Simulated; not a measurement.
# CH5BOSSi: results and run times by method

CH5BOSSi (SMILES SB1OC[SiH2]1) has 10 atoms, and is taken here as neutral and with spin multiplicity 1. A run at the CCSD(T)/def2-TZVPP level (247 basis functions) finished in 1.9 min, on 4 threads of an Arm Neoverse V1. Every run below took under five minutes.

Neighbour distances include: B–S 1.80 Å, Si–C 1.92 Å, B–Si 2.01 Å, C–O 1.46 Å. Single points, computed with an electronic-structure code. Each run used 4 threads of an Arm Neoverse V1.

| Method | Basis | Energy (hartree) | Correlation energy (hartree) | HOMO–LUMO gap (eV) | Dipole (D) | Wall time | Notes |
| --- | --- | --- | --- | --- | --- | --- | --- |
| PBE-D4 | def2-TZVPP (247 functions) | −828.49455 | – | 4.71 | 1.61 | 2.5 s | also forces |
| r²SCAN-D4 | def2-TZVPP (247 functions) | −828.85138 | – | 5.15 | 1.77 | 5.0 s | also forces |
| B3LYP-D4 | def2-TZVPP (247 functions) | −829.03929 | – | 6.45 | 1.86 | 4.6 s | also forces |
| PBE0-D4 | def2-TZVPP (247 functions) | −828.56404 | – | 6.80 | – | 3.1 s |  |
| ωB97X-V | def2-TZVPP (247 functions) | −828.83394 | – | 11.29 | – | 8.0 s |  |
| B2PLYP | def2-TZVPP (247 functions) | −828.62066 | – | – | – | 5.5 s | 13 frozen orbitals |
| MP2 | def2-QZVPP (461 functions) | −827.77611 | −0.85337 | – | – | 20 s | 13 frozen orbitals |
| CCSD(T) | def2-TZVPP (247 functions) | −827.77619 | −0.87979 | – | – | 1.9 min | 13 frozen orbitals |

With matching settings and hardware, r²SCAN-D4/def2-TZVPP took about 2.0 times as long as PBE-D4/def2-TZVPP, and B3LYP-D4/def2-TZVPP about 1.8 times. No ratio to PBE-D4/def2-TZVPP is drawn for the other higher levels, since the runs differ in settings.

The CCSD(T)/def2-TZVPP run was launched with `dft run in.yaml --threads 4 --pin off --events-out ev --progress --plain --max-ram 10444MiB`.

Each time is the wall time of a single run on a shared host, where other jobs can slow it. The times of the program are those of a development build of December 2026. Unless noted, its times include a search for a lower state from other starts. The results hold for the settings shown, and need not be converged.
